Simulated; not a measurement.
# C6H9NO: results and run times by method

C6H9NO (SMILES C#CCCNC(C)=O) has 17 atoms, and is taken here as neutral and with spin multiplicity 1. A run at the CCSD(T)/def2-SVP level (157 basis functions) finished in 75 s, on 2 threads of an Intel Xeon at 2.7 GHz. Every run below took under five minutes.

Neighbour distances include: C–O 1.23 Å, C–N 1.38 to 1.45 Å, C–C 1.22 to 1.55 Å, N–H 1.02 Å. Single points, run with an electronic-structure code. Each run used 2 threads of an Intel Xeon at 2.7 GHz.

| Method | Basis | Energy (hartree) | Correlation energy (hartree) | HOMO–LUMO gap (eV) | Dipole (D) | Wall time | Notes |
| --- | --- | --- | --- | --- | --- | --- | --- |
| PBE0 | def2-SVPD (235 functions) | −363.31343 | – | 7.73 | 3.16 | 11 s | also forces |
| MP2 | def2-TZVPP (374 functions) | −363.26447 | −1.41294 | – | – | 21 s | 8 frozen orbitals |
| CCSD(T) | def2-SVP (157 functions) | −362.69925 | −1.25648 | – | – | 75 s | 8 frozen orbitals |

No ratio to PBE0/def2-SVPD is drawn for MP2/def2-TZVPP or CCSD(T)/def2-SVP, since the runs differ in settings.

Another geometry was used too. Neighbour distances include: C–O 1.21 Å, C–N 1.35 to 1.44 Å, C–C 1.20 to 1.54 Å, N–H 1.01 Å. Single point, run with an electronic-structure code. Settings: def2-SVP (157 functions); no search from other starts. r²SCAN-D4 took 3.0 s on 2 threads of an Intel Xeon at 2.7 GHz. Result: energy −363.50082 hartree, HOMO–LUMO gap 5.98 eV.

The CCSD(T)/def2-SVP run was launched with `dft run input.yaml --threads 2 --pin off --max-ram 5220MiB --events-out events.jsonl --progress --plain --runs-dir runs`.

Times are wall-clock times, each measured once on a shared host, where other jobs can slow it. The program was a development build of December 2026, and later builds may differ in speed. Unless noted, its times include a search for a lower state from other starts. Results belong to these settings; their convergence is not shown here.
